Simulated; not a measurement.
# What HF and r²SCAN cost for C4H5BF2O2

C4H5BF2O2 (SMILES FB(F)C=C1COCO1) has 14 atoms, and is taken here as neutral and with spin multiplicity 1. A run at the r²SCAN-D4/def2-SVP level (151 basis functions) needed 2.2 s, on 4 threads of an Arm Neoverse V1. Every run below took under ten seconds.

Neighbour distances include: C–O 1.34 to 1.42 Å, B–F 1.32 to 1.33 Å, C–C 1.34 to 1.50 Å, B–C 1.52 Å. Single points, run with an electronic-structure code. Hardware for each run: 4 threads of an Arm Neoverse V1.
- r²SCAN-D4 (def2-SVP, 151 functions; no search from other starts): 2.2 s; energy −529.85642 hartree
- HF (STO-3G, 50 functions): 0.22 s; energy −520.79173 hartree

No ratio is drawn from the two times, since the runs differ in settings.

The r²SCAN-D4/def2-SVP run was launched with `dft run input.yaml --threads 4 --pin off --max-ram 7830MiB --events-out events.jsonl --progress --plain --runs-dir runs`.

Times are wall-clock times, each measured once on a host shared with other jobs, which makes it rough. The program was a development build of December 2026, and later builds may differ in speed. Unless noted, its times include a search for a lower state from other starts. The results hold for the settings shown, and need not be converged.
